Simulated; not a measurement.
# What PBE and CCSD(T) cost for CH2AlF2

CH2AlF2 has 6 atoms, and is taken here with a charge of −1 and with spin multiplicity 1. A run at the CCSD(T)/def2-TZVPPD level (199 basis functions) took 95 s, on 2 threads of an Arm Neoverse V1. Every run below took under five minutes.

Neighbour distances: Al–F 1.73 Å, Al–C 1.92 Å, Al–H 1.61 Å, F–H 0.95 Å. No bond of normal length joins HF and CHAlF, which come within 1.53 Å. Single points, computed with an electronic-structure code. Settings: def2-TZVPPD (199 functions). Each run used 2 threads of an Arm Neoverse V1.
- PBE-D4: 4.0 s; energy −481.09556 hartree
- r²SCAN-D4: 6.5 s; energy −481.33314 hartree
- B3LYP-D4: 4.5 s; energy −481.51136 hartree
- PBE0-D4: 4.1 s; energy −481.11331 hartree, HOMO–LUMO gap 2.11 eV
- ωB97M-V: 27 s; energy −481.39230 hartree
- CCSD(T) (8 frozen orbitals): 95 s; energy −480.66626 hartree, correlation energy −0.80405 hartree

On like hardware and at like settings, r²SCAN-D4 took about 1.6 times as long as PBE-D4, ωB97M-V about 6.8 times and CCSD(T) about 24 times.

The CCSD(T) run was launched with `dft run in.yaml --threads 2 --pin off --events-out ev --progress --plain --max-ram 4352MiB`.

Times are wall-clock times, each measured once on a host shared with other jobs, which makes it rough. The program was a development build of December 2026, and later builds may differ in speed. Unless noted, its times include a search for a lower state from other starts. Results belong to these settings; their convergence is not shown here.
